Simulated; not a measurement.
# Timings for CAlBCl: HF and r²SCAN

CAlBCl (SMILES [Al][B]=[C]Cl) has 4 atoms, and is taken here as neutral and with spin multiplicity 2. A run at the r²SCAN-D4/def2-SVP level (64 basis functions) needed 4.8 s, on 1 thread of an Arm Neoverse V1.

Neighbour distances: C–Cl 1.67 Å, Al–B 1.96 Å, B–C 1.34 Å. Single points, run with an electronic-structure code. Settings: unrestricted. Each run used 1 thread of an Arm Neoverse V1.

| Method | Basis | Energy (hartree) | Wall time | Notes |
| --- | --- | --- | --- | --- |
| r²SCAN-D4 | def2-SVP (64 functions) | −765.05632 | 4.8 s | no search from other starts |
| HF | STO-3G (28 functions) | −755.16399 | 1.6 s |  |

No cost ratio is given, since the runs differ in settings. ⟨S²⟩ of the unrestricted determinant reaches 1.66, against 0.75 for a pure spin state.

The r²SCAN-D4/def2-SVP run was launched with `dft run input.yaml --threads 1 --pin off --max-ram 2610MiB --events-out events.jsonl --progress --plain --runs-dir runs`.

Each time is the wall time of a single run on a host shared with other jobs, which makes it rough. The program was a development build of December 2026, and later builds may differ in speed. Unless noted, its times include a search for a lower state from other starts. Results belong to these settings; their convergence is not shown here.
